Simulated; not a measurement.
# What r²SCAN and CCSD(T) cost for Si3H8SO2

Si3H8SO2 (SMILES [SiH3]O[SiH2]O[SiH2]S) has 14 atoms, and is taken here as neutral and with spin multiplicity 1. A run at the CCSD(T)/def2-SVP level (140 basis functions) took 17 s, on 4 threads of an Arm Neoverse V1. Every run below took under a minute.

Neighbour distances: Si–S 2.15 Å, Si–O 1.65 to 1.66 Å, S–H 1.35 Å, Si–H 1.48 to 1.49 Å. Single points, run with an electronic-structure code. Hardware for each run: 4 threads of an Arm Neoverse V1.

| Method | Basis | Energy (hartree) | Correlation energy (hartree) | HOMO–LUMO gap (eV) | Dipole (D) | Wall time | Notes |
| --- | --- | --- | --- | --- | --- | --- | --- |
| PBE0 | def2-SVPD (209 functions) | −1420.94661 | – | 7.61 | 0.21 | 6.6 s | also forces |
| MP2 | def2-TZVPP (342 functions) | −1420.07810 | −1.01499 | – | – | 9.3 s | 22 frozen orbitals |
| CCSD(T) | def2-SVP (140 functions) | −1419.28614 | −0.88040 | – | – | 17 s | 22 frozen orbitals |

No ratio to PBE0/def2-SVPD is drawn for MP2/def2-TZVPP or CCSD(T)/def2-SVP, since the runs differ in settings.

Another geometry was used too. Neighbour distances: Si–S 2.15 Å, Si–O 1.61 to 1.63 Å, S–H 1.32 Å, Si–H 1.45 to 1.46 Å. Single point, computed with an electronic-structure code. Settings: def2-SVP (140 functions); no search from other starts. r²SCAN-D4 took 1.9 s on 4 threads of an Arm Neoverse V1. Result: energy −1421.40544 hartree.

The CCSD(T)/def2-SVP run was launched with `dft run input.yaml --threads 4 --pin off --max-ram 7830MiB --events-out events.jsonl --progress --plain --runs-dir runs`.

Times are wall-clock times, each measured once on a host shared with other jobs, which makes it rough. The times of the program are those of a development build of December 2026. Unless noted, its times include a search for a lower state from other starts. The results hold for the settings shown, and need not be converged.
